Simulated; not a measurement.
# How long does PBE0 take for C3H5BeF?

C3H5BeF has 10 atoms, and is taken here as neutral and with spin multiplicity 3, which need not be its ground state. A run at the PBE0/def2-TZVPD level (218 basis functions) finished in 8.7 s, on 2 threads of an Arm Neoverse V1.

Neighbour distances: Be–F 1.39 Å, C–C 1.35 to 1.49 Å, Be–C 1.66 Å, C–H 1.10 Å. Single point, computed with an electronic-structure code. Settings: def2-TZVPD (218 functions); unrestricted. PBE0 took 8.7 s on 2 threads of an Arm Neoverse V1. Result: energy −231.65908 hartree.

Another geometry was used too. Neighbour distances: Be–F 1.38 Å, C–C 1.33 to 1.49 Å, Be–C 1.70 Å, C–H 1.09 Å. Single point, run with an electronic-structure code. Settings: def2-SVP (90 functions); unrestricted; no search from other starts. r²SCAN-D4 took 2.4 s on 2 threads of an Arm Neoverse V1. Result: energy −231.52517 hartree.

The PBE0/def2-TZVPD run was launched with `dft run input.yaml --threads 2 --pin off --max-ram 4350MiB --events-out events.jsonl --progress --plain --runs-dir runs`.

Times are wall-clock times, each measured once on a host shared with other jobs, which makes it rough. The times of the program are those of a development build of December 2026. Unless noted, its times include a search for a lower state from other starts. Results belong to these settings; their convergence is not shown here.
